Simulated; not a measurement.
# What PBE and PBE0 cost for FeF3

FeF3 has 4 atoms, and is taken here with a charge of −1 and with spin multiplicity 3, which need not be its ground state. A run at the PBE0-D4/def2-TZVPD level (168 basis functions) took 9.5 s, on 4 threads of an Arm Neoverse V2. Every run below took under ten seconds.

Neighbour distances: Fe–F 1.71 to 1.72 Å. Single points, computed with an electronic-structure code. Settings: def2-TZVPD (168 functions); unrestricted; no search from other starts. Each one ran with 4 threads of an Arm Neoverse V2.
- PBE-D4 (started from an earlier run): 4.2 s; energy −1563.03622 hartree
- r²SCAN-D4 (started from an earlier run): 9.5 s; energy −1563.40866 hartree
- PBE0-D4: 9.5 s; energy −1563.02448 hartree

No ratio to PBE-D4 is drawn for r²SCAN-D4 or PBE0-D4, because of different settings or a start from an earlier run. The highest filled level lies above zero in at least one run, where the extra charge is then held only by the finite basis. ⟨S²⟩ of the unrestricted determinant reaches 2.83, against 2.00 for a pure spin state.

The PBE0-D4 run was launched with `dft run in.yaml --threads 4 --pin off --events-out ev --progress --plain --max-ram 3916MiB`.

Each time is the wall time of a single run on a shared host, where other jobs can slow it. The times of the program are those of a development build of December 2026. The results hold for the settings shown, and need not be converged.
